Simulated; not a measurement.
# What revPBE0 and RPA@HSE06 cost for CH5AlO3Si

CH5AlO3Si has 11 atoms, and is taken here with a charge of +1 and with spin multiplicity 2. A run at the RPA@HSE06/aug-pcseg-2 level (399 basis functions) took 2.6 min, on 4 threads of an AMD EPYC 9R45 (Zen 5). Every run below took under five minutes.

Neighbour distances include: Al–Si 2.40 Å, Si–O 1.65 Å, Al–O 1.69 to 1.73 Å, Si–C 1.93 Å. Single point, computed with an electronic-structure code. Settings: aug-cc-pVDZ (191 functions); unrestricted. revPBE0-D4 took 3.9 s on 4 threads of an AMD EPYC 9R45 (Zen 5). Result: energy −798.30316 hartree.

Another geometry was used too. Neighbour distances include: Al–Si 2.36 Å, Si–O 1.65 Å, Al–O 1.69 to 1.70 Å, Si–C 1.87 Å. The geometry need not be a minimum. Single point, run with an electronic-structure code. Settings: aug-pcseg-2 (399 functions); restricted open-shell. RPA@HSE06 (14 frozen orbitals) took 2.6 min on 4 threads of an AMD EPYC 9R45 (Zen 5). Result: energy −797.63523 hartree, correlation energy −1.54684 hartree.

The RPA@HSE06/aug-pcseg-2 run was launched with `dft run in.yaml --threads 4 --pin off --events-out ev --progress --plain --max-ram 10444MiB`.

Times are wall-clock times, each measured once on a shared host, where other jobs can slow it. The program was a development build of December 2026, and later builds may differ in speed. Unless noted, its times include a search for a lower state from other starts. The results hold for the settings shown, and need not be converged.
